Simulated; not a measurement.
# C3H7FGeO: results and run times by method

C3H7FGeO (SMILES FC1OC[CH]1[GeH3]) has 13 atoms, and is taken here as neutral and with spin multiplicity 1. A run at the CCSD(T)/def2-SVP level (137 basis functions) finished in 1.9 min, on 2 threads of an AMD EPYC (Zen 3). Every run below took under five minutes.

Neighbour distances include: Ge–C 1.97 Å, C–F 1.38 Å, C–O 1.41 to 1.45 Å, C–C 1.54 to 1.55 Å. Single points, run with an electronic-structure code. Each run used 2 threads of an AMD EPYC (Zen 3).
- MP2 (def2-TZVPP, 301 functions; 14 frozen orbitals): 33 s; energy −2368.66005 hartree, correlation energy −1.24423 hartree
- CCSD(T) (def2-SVP, 137 functions; 14 frozen orbitals): 1.9 min; energy −2367.88894 hartree, correlation energy −1.08357 hartree

No cost ratio is given, since the runs differ in settings.

Another geometry was used too. Neighbour distances include: Ge–C 1.97 Å, C–F 1.38 Å, C–O 1.39 to 1.43 Å, C–C 1.52 to 1.53 Å. Single point, run with an electronic-structure code. Settings: def2-SVP (137 functions); no search from other starts. r²SCAN-D4 took 7.2 s on 2 threads of an AMD EPYC (Zen 3). Result: energy −2369.91101 hartree, HOMO–LUMO gap 7.36 eV.

The CCSD(T)/def2-SVP run was launched with `dft run input.yaml --threads 2 --pin off --max-ram 5220MiB --events-out events.jsonl --progress --plain --runs-dir runs`.

Each time is the wall time of a single run on a shared host, where other jobs can slow it. The program was a development build of December 2026, and later builds may differ in speed. Unless noted, its times include a search for a lower state from other starts. The results hold for the settings shown, and need not be converged.
